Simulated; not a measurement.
Li3H at 10 levels of theory: results, times and hardware

Li3H has 4 atoms, and is taken here with a charge of −1 and with spin multiplicity 2. A run at the CCSD(T)/def2-TZVPPD level (83 basis functions) needed 2.7 s, on 4 threads of an Arm Neoverse V1, building on an earlier run. Every run below took under ten seconds.

Neighbour distances: Li–Li 2.67 to 3.09 Å, Li–H 1.75 Å. Single points, computed with an electronic-structure code. Settings: unrestricted; no search from other starts. Each one ran with 4 threads of an Arm Neoverse V1.

Method        Basis                       Energy (hartree)  Correlation energy (hartree)  Wall time  Notes
BLYP-D4       def2-TZVPD (60 functions)   −23.13672         –                             0.65 s     started from an earlier run
revPBE-D4     def2-TZVPD (60 functions)   −23.15840         –                             0.60 s     started from an earlier run
r²SCAN-D4     def2-TZVPD (60 functions)   −23.12515         –                             1.9 s      started from an earlier run
HF            STO-3G (16 functions)       −22.49896         –                             0.05 s
CAM-B3LYP-D4  def2-TZVPD (60 functions)   −23.10299         –                             0.70 s     started from an earlier run
LC-ωPBE       def2-TZVPD (60 functions)   −23.10215         –                             1.1 s      started from an earlier run
r²SCAN0-D4    def2-TZVPD (60 functions)   −23.12377         –                             1.9 s      started from an earlier run
MP2           def2-TZVPD (60 functions)   −23.04040         −0.13057                      0.15 s     no frozen orbitals; started from an earlier run
RPA@PBE       def2-TZVPD (60 functions)   −23.22746         −0.33276                      0.70 s     no frozen orbitals; started from an earlier run
CCSD(T)       def2-TZVPPD (83 functions)  −23.09114         −0.17933                      2.7 s      no frozen orbitals; started from an earlier run

No ratio to BLYP-D4/def2-TZVPD is drawn for the higher levels, because of different settings or a start from an earlier run. The highest filled level lies above zero in at least one run, where the extra charge is then held only by the finite basis. ⟨S²⟩ of the unrestricted determinant reaches 1.41, against 0.75 for a pure spin state. The T1 diagnostic reaches 0.099, so coupled cluster is less dependable here than usual.

The CCSD(T)/def2-TZVPPD run was launched with:
    dft run in.yaml --threads 4 --pin off --events-out ev --progress --plain --max-ram 3916MiB

Each time is the wall time of a single run on a shared host, where other jobs can slow it. The times of the program are those of a development build of December 2026. The results hold for the settings shown, and need not be converged.
